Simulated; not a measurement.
# The cost of calculations on C2H5KOSn

C2H5KOSn has 10 atoms, and is taken here as neutral and with spin multiplicity 1. A run at the r²SCAN-D4/def2-SVP level (117 basis functions) finished in 3.6 s, on 2 threads of an Arm Neoverse V1.

Neighbour distances include: K–Sn 3.19 Å, Sn–C 2.28 Å, K–O 2.31 Å, K–C 3.00 to 3.44 Å. Single points, run with an electronic-structure code. Each run used 2 threads of an Arm Neoverse V1.
- r²SCAN-D4 (def2-SVP, 117 functions; no search from other starts; core potential): 3.6 s; energy −968.38602 hartree
- HF (STO-3G, 60 functions): 0.65 s; energy −6707.87904 hartree

No cost ratio is given, since the runs differ in settings.

The r²SCAN-D4/def2-SVP run was launched with `dft run input.yaml --threads 2 --pin off --max-ram 4350MiB --events-out events.jsonl --progress --plain --runs-dir runs`.

Times are wall-clock times, each measured once on a shared host, where other jobs can slow it. The times of the program are those of a development build of December 2026. Unless noted, its times include a search for a lower state from other starts. Results belong to these settings; their convergence is not shown here.
